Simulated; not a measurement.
# Timings for CMgNSi: r²SCAN, CCSD(T) and more

CMgNSi (SMILES [Mg][N]=C=[Si]) has 4 atoms, and is taken here as neutral and with spin multiplicity 2. A run at the CCSD(T)/def2-SVP level (64 basis functions) finished in 24 s, on 1 thread of an Intel Xeon at 2.5 GHz (Skylake/Cascade Lake).

Neighbour distances: Si–C 1.83 Å, Mg–N 2.00 Å, C–N 1.20 Å. Single points, computed with an electronic-structure code. Settings: unrestricted. Each run used 1 thread of an Intel Xeon at 2.5 GHz (Skylake/Cascade Lake).

| Method | Basis | Energy (hartree) | Correlation energy (hartree) | Dipole (D) | Wall time | Notes |
| --- | --- | --- | --- | --- | --- | --- |
| PBE0 | def2-TZVPD (152 functions) | −582.05411 | – | 5.78 | 1.7 min | also forces |
| MP2 | def2-TZVPP (136 functions) | −581.43810 | −0.57745 | – | 60 s | 8 frozen orbitals |
| CCSD(T) | def2-SVP (64 functions) | −580.96454 | −0.38377 | – | 24 s | 8 frozen orbitals |

No ratio to PBE0/def2-TZVPD is drawn for MP2/def2-TZVPP or CCSD(T)/def2-SVP, since the runs differ in settings. ⟨S²⟩ of the unrestricted determinant reaches 1.84, against 0.75 for a pure spin state.

Another geometry was used too. Neighbour distances: Si–C 1.78 Å, Mg–N 1.98 Å, C–N 1.21 Å. Single point, computed with an electronic-structure code. Settings: def2-SVP (64 functions); unrestricted; no search from other starts. r²SCAN-D4 took 5.4 s on 1 thread of an Intel Xeon at 2.5 GHz (Skylake/Cascade Lake). Result: energy −582.00807 hartree.

⟨S²⟩ of the unrestricted determinant reaches 1.63, against 0.75 for a pure spin state.

The CCSD(T)/def2-SVP run was launched with `dft run input.yaml --threads 1 --pin off --max-ram 2610MiB --events-out events.jsonl --progress --plain --runs-dir runs`.

Each time is the wall time of a single run on a host shared with other jobs, which makes it rough. The times of the program are those of a development build of December 2026. Unless noted, its times include a search for a lower state from other starts. Results belong to these settings; their convergence is not shown here.
